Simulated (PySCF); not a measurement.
# The cost of calculations on C3H12N2OSi2

C3H12N2OSi2 has 20 atoms, and is taken here as neutral and with spin multiplicity 1. An NMR calculation at the PBE0/pcSseg-1 level (210 basis functions) took 1.7 min in PySCF, on 1 thread of an Intel Xeon at 2.5 GHz. Every run below took under five minutes.

Neighbour distances include: Si–Si 2.53 Å, Si–O 1.66 Å, Si–N 1.73 to 1.75 Å, C–O 1.41 Å. NMR calculations, run with PySCF 2.14.0 (with in-house routines). Settings: pcSseg-1 (210 functions); density fitting. Each one ran with 1 thread of an Intel Xeon at 2.5 GHz.
- KT2: 1.9 min; mean C shielding 141.7 ppm, mean H shielding 28.70 ppm, HOMO–LUMO gap 5.02 eV
- PBE0 (also field gradients): 1.7 min; mean C shielding 143.8 ppm, mean H shielding 28.90 ppm, HOMO–LUMO gap 7.40 eV

No cost ratio is given, since the runs differ in settings.

Each time is the wall time of a single run on a shared host, where other jobs can slow it. Results belong to these settings; their convergence is not shown here.
